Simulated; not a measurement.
# How long does CCSD(T) take for C4H10Mg?

C4H10Mg has 15 atoms, and is taken here as neutral and with spin multiplicity 1. A run at the CCSD(T)/def2-SVP level (124 basis functions) needed 25 s, on 4 threads of an Arm Neoverse N1, building on an earlier run. Every run below took under a minute.

Neighbour distances: Mg–C 2.11 to 2.15 Å, C–C 1.54 Å, C–H 1.11 to 1.12 Å. Single points, run with an electronic-structure code. Settings: no search from other starts; started from an earlier run. Each one ran with 4 threads of an Arm Neoverse N1.

| Method | Basis | Energy (hartree) | Correlation energy (hartree) | HOMO–LUMO gap (eV) | Dipole (D) | Wall time | Notes |
| --- | --- | --- | --- | --- | --- | --- | --- |
| PBE-D4 | def2-TZVP (216 functions) | −358.20268 | – | 3.52 | 0.28 | 3.8 s | also forces |
| r²SCAN-D4 | def2-TZVP (216 functions) | −358.41966 | – | 4.08 | – | 6.5 s |  |
| B3LYP-D4 | def2-TZVP (216 functions) | −358.59973 | – | 4.85 | – | 4.4 s |  |
| PBE0-D4 | def2-TZVP (216 functions) | −358.24971 | – | 5.26 | – | 4.9 s |  |
| ωB97M-V | def2-TZVP (216 functions) | −358.43287 | – | 8.46 | – | 14 s |  |
| MP2 | def2-TZVP (216 functions) | −357.81636 | −0.89836 | – | – | 3.6 s | 5 frozen orbitals |
| CCSD(T) | def2-SVP (124 functions) | −357.39724 | −0.71714 | – | – | 25 s | 5 frozen orbitals |

No ratio to PBE-D4/def2-TZVP is drawn for the higher levels, since the runs differ in settings.

The CCSD(T)/def2-SVP run was launched with `dft run in.yaml --threads 4 --pin off --events-out ev --progress --plain --max-ram 4787MiB`.

Each time is the wall time of a single run on a shared host, where other jobs can slow it. The times of the program are those of a development build of December 2026. Results belong to these settings; their convergence is not shown here.
